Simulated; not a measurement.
The cost of calculations on C8H4Sn

C8H4Sn (SMILES C#[C][Sn]([C]#C)([C]#C)[C]#C) has 13 atoms, and is taken here as neutral and with spin multiplicity 1. A run at the CCSD(T)/def2-TZVPP level (354 basis functions) took 11 s, on one NVIDIA H100 GPU and 2 threads of an AMD EPYC 7R13 (Zen 3). Every run below took under a minute.

Neighbour distances: Sn–C 2.07 Å, C–C 1.20 Å, C–H 1.07 Å. Single points, run with an electronic-structure code. Settings: core potential. Each one ran with one NVIDIA H100 GPU and 2 threads of an AMD EPYC 7R13 (Zen 3).

Method     Basis                       Energy (hartree)  Correlation energy (hartree)  HOMO–LUMO gap (eV)  Wall time  Notes
LDA        def2-TZVPP (354 functions)  −518.18508        –                             5.60                4.5 s
BLYP-D4    def2-TZVPP (354 functions)  −521.26068        –                             5.61                3.4 s
B97M-V     def2-TZVPP (354 functions)  −521.40017        –                             6.07                6.5 s
r²SCAN-D4  def2-TZVPP (354 functions)  −521.27776        –                             6.09                4.6 s      also forces
HF         def2-TZVP (322 functions)   −518.48831        –                             –                   3.6 s      also forces
HSE06-D4   def2-TZVPP (354 functions)  −520.99047        –                             6.99                4.5 s
PBE0-D4    def2-TZVPP (354 functions)  −521.01013        –                             7.77                3.9 s
ωB97X-V    def2-TZVPP (354 functions)  −521.27602        –                             12.28               4.1 s
PBE-QIDH   def2-TZVPP (354 functions)  −520.75855        –                             –                   4.8 s      12 frozen orbitals
MP2        def2-QZVPP (658 functions)  −520.29034        −1.78709                      –                   5.5 s      12 frozen orbitals
RPA@PBE    def2-TZVPP (354 functions)  −520.70059        −2.29764                      –                   6.5 s      12 frozen orbitals
CCSD(T)    def2-TZVPP (354 functions)  −520.08626        −1.59646                      –                   11 s       12 frozen orbitals

No ratio to LDA/def2-TZVPP is drawn for the higher levels, because of different settings or a GPU on a shared host. A busy host probably lengthened the runs of HF/def2-TZVP and RPA@PBE/def2-TZVPP.

The CCSD(T)/def2-TZVPP run was launched with:
    dft run in.yaml --threads 2 --pin off --events-out ev --progress --plain --max-ram 22528MiB --backend cuda --devices 0, --max-vram 18GiB

Each time is the wall time of a single run on a shared host, where other jobs can slow it. Other jobs may have used the GPU too. The times of the program are those of a development build of December 2026. Unless noted, its times include a search for a lower state from other starts. Results belong to these settings; their convergence is not shown here.
